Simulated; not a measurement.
What PBE and r²SCAN cost for PdSn

The system is a crystal of composition PdSn. A relaxation of cell and atoms at the r²SCAN level (2 atoms, 6×6×4 k mesh) needed 37 s, on 1 thread of an Arm Neoverse V1. Every run below took under a minute.

Starting cell: 2 atoms, space group P4/mmm, edges of 3.204, 3.204 and 4.199 Å, angles of 90°, 21.55 Å³ per atom. Relaxations of cell and atoms, run with an electronic-structure code. Settings: a 6×6×4 k mesh; no spin polarisation.

Method  Basis        Relaxed volume (Å³/atom)  Gap (eV)  Wall time  Hardware
PBE     PAW, 420 eV  19.20                     none      6.5 s      1 thread, Intel Xeon 6975P-C (Granite Rapids)
r²SCAN  PAW, 500 eV  18.57                     none      37 s       1 thread, Arm Neoverse V1

No cost ratio is given, since the runs differ in hardware and settings.

The r²SCAN run was launched with:
    dft run input.yaml --threads 1 --pin off --max-ram 3072MiB --backend cpu --events-out ev --progress --plain --runs-dir out

Times are wall-clock times, each measured once on a host shared with other jobs, which makes it rough. The program was a development build of December 2026, and later builds may differ in speed. Results belong to these settings; their convergence is not shown here.
